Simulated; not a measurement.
# The cost of calculations on CH2BrClSi

CH2BrClSi has 6 atoms, and is taken here as neutral and with spin multiplicity 1. A run at the r²SCAN-D4/def2-SVP level (92 basis functions) needed 0.82 s, on 2 threads of an Intel Xeon 6975P-C (Granite Rapids). Every run below took under ten seconds.

Neighbour distances: C–Cl 1.78 Å, Si–C 1.78 Å, Br–H 1.43 Å, C–H 1.08 Å. No bond of normal length joins CHClSi and HBr, which come within 2.06 Å. Single points, run with an electronic-structure code. Each run used 2 threads of an Intel Xeon 6975P-C (Granite Rapids).

| Method | Basis | Energy (hartree) | HOMO–LUMO gap (eV) | Wall time | Notes |
| --- | --- | --- | --- | --- | --- |
| r²SCAN-D4 | def2-SVP (92 functions) | −3362.40542 | 2.21 | 0.82 s | no search from other starts |
| HF | STO-3G (43 functions) | −3323.27359 | – | 0.14 s |  |

No ratio is drawn from the two times, since the runs differ in settings.

The r²SCAN-D4/def2-SVP run was launched with `dft run input.yaml --threads 2 --pin off --max-ram 4350MiB --events-out events.jsonl --progress --plain --runs-dir runs`.

Each time is the wall time of a single run on a host shared with other jobs, which makes it rough. The times of the program are those of a development build of December 2026. Unless noted, its times include a search for a lower state from other starts. Results belong to these settings; their convergence is not shown here.
